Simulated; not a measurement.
# Cu2Ge: results and run times by method

The system is a crystal of composition Cu2Ge. A run at the r²SCAN level (6 atoms, 12×12×6 k mesh) finished in 67 s, on 1 thread of an Intel Xeon at 2.7 GHz. Every run below took under five minutes.

Starting cell: 6 atoms, space group P6_3/mmc, edges of 4.249, 4.249 and 5.283 Å, angles of 90°, 90° and 120°, 13.77 Å³ per atom. Relaxation of cell and atoms, run with an electronic-structure code. Settings: plane waves to 420 eV with PAW; a 12×12×8 k mesh; no spin polarisation. PBE took 2.3 min on 1 thread of an Arm Neoverse V1. Result: relaxed volume 13.85 Å³/atom, no gap.

Another cell: 6 atoms, space group P6_3/mmc, edges of 4.238, 4.238 and 5.340 Å, angles of 90°, 90° and 120°, 13.85 Å³ per atom. Single point with forces and stress, run with an electronic-structure code. Settings: plane waves to 500 eV with PAW; a 12×12×6 k mesh; no spin polarisation. r²SCAN took 67 s on 1 thread of an Intel Xeon at 2.7 GHz. Result: no gap, pressure −4.6 GPa.

The r²SCAN run was launched with `dft run input.yaml --threads 1 --pin off --max-ram 2560MiB --backend cpu --events-out ev --progress --plain --runs-dir out`.

Times are wall-clock times, each measured once on a shared host, where other jobs can slow it. The times of the program are those of a development build of December 2026. The results hold for the settings shown, and need not be converged.
